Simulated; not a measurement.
# What LDA and CCSD(T) cost for C3H4ClF

C3H4ClF (SMILES C=C(F)CCl) has 9 atoms, and is taken here as neutral and with spin multiplicity 1. A run at the CCSD(T)/def2-TZVPP level (222 basis functions) finished in 4.1 min, on 2 threads of an Intel Xeon at 2.5 GHz. Every run below took under five minutes.

Neighbour distances: C–Cl 1.79 Å, C–F 1.34 Å, C–C 1.32 to 1.48 Å, C–H 1.08 to 1.09 Å. Single points, computed with an electronic-structure code. Each one ran with 2 threads of an Intel Xeon at 2.5 GHz.

| Method | Basis | Energy (hartree) | Correlation energy (hartree) | HOMO–LUMO gap (eV) | Dipole (D) | Wall time | Notes |
| --- | --- | --- | --- | --- | --- | --- | --- |
| LDA | def2-TZVPP (222 functions) | −673.63691 | – | 5.04 | – | 9.0 s |  |
| revPBE-D4 | def2-TZVPP (222 functions) | −676.71559 | – | 5.10 | – | 9.5 s |  |
| B97M-V | def2-TZVPP (222 functions) | −676.69307 | – | 5.64 | – | 29 s |  |
| r²SCAN-D4 | def2-TZVPP (222 functions) | −676.70386 | – | 5.52 | 2.31 | 18 s | also forces |
| HSE06-D4 | def2-TZVPP (222 functions) | −676.44267 | – | 6.55 | – | 11 s |  |
| PBE0-D4 | def2-TZVPP (222 functions) | −676.46155 | – | 7.33 | – | 12 s |  |
| r²SCAN0-D4 | def2-TZVPP (222 functions) | −676.67426 | – | 7.61 | – | 16 s |  |
| PBE-QIDH | def2-TZVPP (222 functions) | −676.34044 | – | – | – | 23 s | 9 frozen orbitals |
| MP2 | def2-QZVPP (418 functions) | −675.96756 | −1.00024 | – | – | 65 s | 9 frozen orbitals |
| RPA@PBE | def2-TZVPP (222 functions) | −676.37022 | −1.48015 | – | – | 14 s | 9 frozen orbitals |
| CCSD(T) | def2-TZVPP (222 functions) | −675.94849 | −1.00346 | – | – | 4.1 min | 9 frozen orbitals |

With matching settings and hardware, PBE-QIDH/def2-TZVPP took about 2.4 times as long as revPBE-D4/def2-TZVPP, RPA@PBE/def2-TZVPP about 1.4 times and CCSD(T)/def2-TZVPP about 26 times. No ratio to revPBE-D4/def2-TZVPP is drawn for r²SCAN-D4/def2-TZVPP or MP2/def2-QZVPP, since the runs differ in settings.

The CCSD(T)/def2-TZVPP run was launched with `dft run in.yaml --threads 2 --pin off --events-out ev --progress --plain --max-ram 4352MiB`.

Each time is the wall time of a single run on a shared host, where other jobs can slow it. The times of the program are those of a development build of December 2026. Unless noted, its times include a search for a lower state from other starts. Results belong to these settings; their convergence is not shown here.
